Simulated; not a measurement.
The cost of calculations on NaB

NaB has 2 atoms, and is taken here with a charge of +1 and with spin multiplicity 4, which need not be its ground state. A run at the CCSDT/cc-pVQZ level (114 basis functions) took 66 s, on 1 thread of an Intel Xeon 6975P-C (Granite Rapids). Every run below took under five minutes.

Neighbour distances: Na–B 2.86 Å. Single points, computed with an electronic-structure code. Settings: cc-pVQZ (114 functions); unrestricted. Each run used 1 thread of an Intel Xeon 6975P-C (Granite Rapids).

Method   Energy (hartree)  Correlation energy (hartree)  Wall time  Notes
PBE      −186.47558        –                             3.7 s
r²SCAN   −186.60458        –                             7.0 s      also forces
HF       −186.13951        –                             1.4 s
B3LYP    −186.64542        –                             2.4 s
r²SCAN0  −186.59636        –                             4.1 s
r²SCANh  −186.60123        –                             2.4 s
B2PLYP   −186.49097        –                             2.9 s      6 frozen orbitals
RPA@PBE  −186.21247        −0.08341                      6.0 s      6 frozen orbitals
CCSD(T)  −186.15631        −0.01678                      26 s       6 frozen orbitals; also forces
CCSDT    −186.15635        −0.01683                      66 s       6 frozen orbitals

No ratio to PBE is drawn for the higher levels, because of different settings or searches for a lower state.

The CCSDT run was launched with:
    dft run in.yaml --threads 1 --pin off --events-out ev --progress --plain --max-ram 2393MiB

Each time is the wall time of a single run on a host shared with other jobs, which makes it rough. The program was a development build of December 2026, and later builds may differ in speed. Unless noted, its times include a search for a lower state from other starts. The results hold for the settings shown, and need not be converged.
